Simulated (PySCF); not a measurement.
Timings for ReF6: M06-L, B3LYP and more

ReF6 has 7 atoms, and is taken here with a charge of +1 and with spin multiplicity 1. A run at the B3LYP level (116 basis functions) took 6.4 s in PySCF, on 2 threads of an Arm Neoverse V1, building on an earlier run. Every run below took under a minute.

Neighbour distances: Re–F 1.82 Å. Single points with forces, computed with PySCF 2.14.0. Settings: Re def2-SVP with ECP60, F def2-SVP (116 functions); density fitting; started from an earlier run. Each run used 2 threads of an Arm Neoverse V1.

Method  Energy (hartree)  HOMO–LUMO gap (eV)  Wall time
M06-L   −676.60892        4.16                10 s
HF      −673.20163        14.07               3.5 s
B3LYP   −676.63361        5.76                6.4 s
ωB97X   −676.46724        10.85               8.6 s

No ratio to M06-L is drawn for B3LYP or ωB97X, because of a start from an earlier run.

The B3LYP run was launched with:
    OMP_NUM_THREADS=2 python run.py

Times are wall-clock times, each measured once on a host shared with other jobs, which makes it rough. Results belong to these settings; their convergence is not shown here.
